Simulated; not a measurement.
How long does CCSD(T) take for NaInH2?

NaInH2 (SMILES [Na][InH2]) has 4 atoms, and is taken here as neutral and with spin multiplicity 1. A run at the CCSD(T)/def2-TZVPP level (110 basis functions) needed 6.5 s, on 2 threads of an Intel Xeon Platinum 8488C (Sapphire Rapids). Every run below took under ten seconds.

Neighbour distances: Na–In 2.94 Å, In–H 1.77 Å. Single points, computed with an electronic-structure code. Settings: def2-TZVPP (110 functions); core potential. Each one ran with 2 threads of an Intel Xeon Platinum 8488C (Sapphire Rapids).

Method     Energy (hartree)  Correlation energy (hartree)  HOMO–LUMO gap (eV)  Wall time  Notes
PBE-D4     −353.48649        –                             –                   1.3 s
r²SCAN-D4  −353.64067        –                             –                   1.7 s
B3LYP-D4   −353.69583        –                             –                   1.1 s
PBE0-D4    −353.50058        –                             3.27                1.0 s
ωB97M-V    −353.52648        –                             –                   3.1 s
CCSD(T)    −352.69826        −0.49555                      –                   6.5 s      5 frozen orbitals

On like hardware and at like settings, r²SCAN-D4 took about 1.3 times as long as PBE-D4, ωB97M-V about 2.4 times and CCSD(T) about 5.0 times.

The CCSD(T) run was launched with:
    dft run in.yaml --threads 2 --pin off --events-out ev --progress --plain --max-ram 4352MiB

Times are wall-clock times, each measured once on a shared host, where other jobs can slow it. The program was a development build of December 2026, and later builds may differ in speed. Unless noted, its times include a search for a lower state from other starts. The results hold for the settings shown, and need not be converged.
